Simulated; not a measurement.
How long does CCSD(T) take for Li3Al?

Li3Al has 4 atoms, and is taken here as neutral and with spin multiplicity 5, which need not be its ground state. A run at the CCSD(T)/def2-TZVPP level (99 basis functions) took 5.5 s, on 4 threads of an Arm Neoverse N1, building on an earlier run.

Neighbour distances: Li–Al 2.69 Å, Li–Li 2.89 to 2.91 Å. Single points, run with an electronic-structure code. Settings: unrestricted; no search from other starts. Each run used 4 threads of an Arm Neoverse N1.

Method        Basis                      Energy (hartree)  Correlation energy (hartree)  Wall time  Notes
PBE-D4        def2-TZVP (79 functions)   −264.71862        –                             1.2 s      started from an earlier run
revPBE-D4     def2-TZVP (79 functions)   −264.87330        –                             1.2 s      started from an earlier run
r²SCAN-D4     def2-TZVP (79 functions)   −264.87910        –                             2.8 s      started from an earlier run
HF            STO-3G (24 functions)      −260.99171        –                             0.15 s
BHLYP-D4      def2-TZVP (79 functions)   −264.90050        –                             1.3 s      started from an earlier run
CAM-B3LYP-D4  def2-TZVP (79 functions)   −264.86309        –                             1.6 s      started from an earlier run
HSE06-D4      def2-TZVP (79 functions)   −264.74278        –                             1.5 s      started from an earlier run
MP2           def2-TZVP (79 functions)   −264.38484        −0.16212                      0.45 s     5 frozen orbitals; started from an earlier run
RPA@PBE       def2-TZVP (79 functions)   −264.57524        −0.37039                      1.6 s      5 frozen orbitals; started from an earlier run
CCSD(T)       def2-TZVPP (99 functions)  −264.42743        −0.20261                      5.5 s      5 frozen orbitals; started from an earlier run

No ratio to PBE-D4/def2-TZVP is drawn for the higher levels, because of different settings or a start from an earlier run.

The CCSD(T)/def2-TZVPP run was launched with:
    dft run in.yaml --threads 4 --pin off --events-out ev --progress --plain --max-ram 3916MiB

Each time is the wall time of a single run on a shared host, where other jobs can slow it. The program was a development build of December 2026, and later builds may differ in speed. The results hold for the settings shown, and need not be converged.
